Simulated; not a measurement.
# ZrH3: results and run times by method

ZrH3 has 4 atoms, and is taken here as neutral and with spin multiplicity 6, which need not be its ground state. A run at the CCSDT(Q)/def2-TZVPP level (98 basis functions) finished in 27 s, on one NVIDIA H100 GPU and 2 threads of an AMD EPYC 7R13 (Zen 3). Every run below took under a minute.

Neighbour distances: Zr–H 2.05 to 2.45 Å. Single points, run with an electronic-structure code. Settings: def2-TZVPP (98 functions); unrestricted; core potential.

| Method | Energy (hartree) | Correlation energy (hartree) | Dipole (D) | Wall time | Hardware | Notes |
| --- | --- | --- | --- | --- | --- | --- |
| LDA | −48.40953 | – | – | 10 s | 1 × NVIDIA H100 + 2 threads, AMD EPYC 7R13 (Zen 3) |  |
| PBE | −48.58377 | – | – | 13 s | 1 × NVIDIA H100 + 2 threads, AMD EPYC 7R13 (Zen 3) |  |
| r²SCAN | −48.60677 | – | 1.46 | 26 s | 1 × NVIDIA H100 + 2 threads, AMD EPYC 7R13 (Zen 3) | also forces |
| HF | −48.06445 | – | – | 7.0 s | 1 thread, AMD EPYC 7R13 (Zen 3) |  |
| B3LYP | −48.59585 | – | – | 15 s | 1 × NVIDIA H100 + 2 threads, AMD EPYC 7R13 (Zen 3) |  |
| PBE0 | −48.56622 | – | 1.47 | 26 s | 1 × NVIDIA H100 + 2 threads, AMD EPYC 7R13 (Zen 3) | also forces |
| ωB97M-V | −48.46339 | – | 1.54 | 26 s | 1 × NVIDIA H100 + 2 threads, AMD EPYC 7R13 (Zen 3) | also forces |
| B2PLYP | −48.40210 | – | – | 18 s | 1 × NVIDIA H100 + 2 threads, AMD EPYC 7R13 (Zen 3) | 4 frozen orbitals |
| RPA@PBE | −48.27635 | −0.22589 | – | 23 s | 1 × NVIDIA H100 + 2 threads, AMD EPYC 7R13 (Zen 3) | 4 frozen orbitals |
| CCSD(T) | −48.16040 | −0.09594 | – | 38 s | 1 × NVIDIA H100 + 2 threads, AMD EPYC 7R13 (Zen 3) | 4 frozen orbitals |
| CCSDT(Q) | −48.16109 | −0.09664 | – | 27 s | 1 × NVIDIA H100 + 2 threads, AMD EPYC 7R13 (Zen 3) | 4 frozen orbitals |

No ratio to PBE is drawn for the higher levels, because of different settings or searches for a lower state. CCSDT(Q) lies 0.69 millihartree below CCSD(T). A busy host probably lengthened several of these runs.

The CCSDT(Q) run was launched with `dft run in.yaml --threads 2 --pin off --events-out ev --progress --plain --max-ram 24576MiB --backend cuda --devices 0, --max-vram 18GiB`.

Each time is the wall time of a single run on a host shared with other jobs, which makes it rough. Other jobs may have used the GPU too. The times of the program are those of a development build of December 2026. Unless noted, its times include a search for a lower state from other starts. Results belong to these settings; their convergence is not shown here.
